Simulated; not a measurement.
# How long does r²SCAN take for CH4BeSeSi?

CH4BeSeSi has 8 atoms, and is taken here as neutral and with spin multiplicity 1. A run at the r²SCAN-D4/def2-SVP level (93 basis functions) took 1.8 s, on 2 threads of an Arm Neoverse V1. Every run below took under ten seconds.

Neighbour distances include: Si–Se 2.12 Å, Be–Se 2.52 Å, Be–Si 2.29 Å, Be–C 1.78 Å. Single points, run with an electronic-structure code. Hardware for each run: 2 threads of an Arm Neoverse V1.
- r²SCAN-D4 (def2-SVP, 93 functions; no search from other starts): 1.8 s; energy −2745.77794 hartree
- HF (STO-3G, 41 functions): 0.20 s; energy −2713.31671 hartree

No cost ratio is given, since the runs differ in settings.

The r²SCAN-D4/def2-SVP run was launched with `dft run input.yaml --threads 2 --pin off --max-ram 4350MiB --events-out events.jsonl --progress --plain --runs-dir runs`.

Each time is the wall time of a single run on a host shared with other jobs, which makes it rough. The program was a development build of December 2026, and later builds may differ in speed. Unless noted, its times include a search for a lower state from other starts. The results hold for the settings shown, and need not be converged.
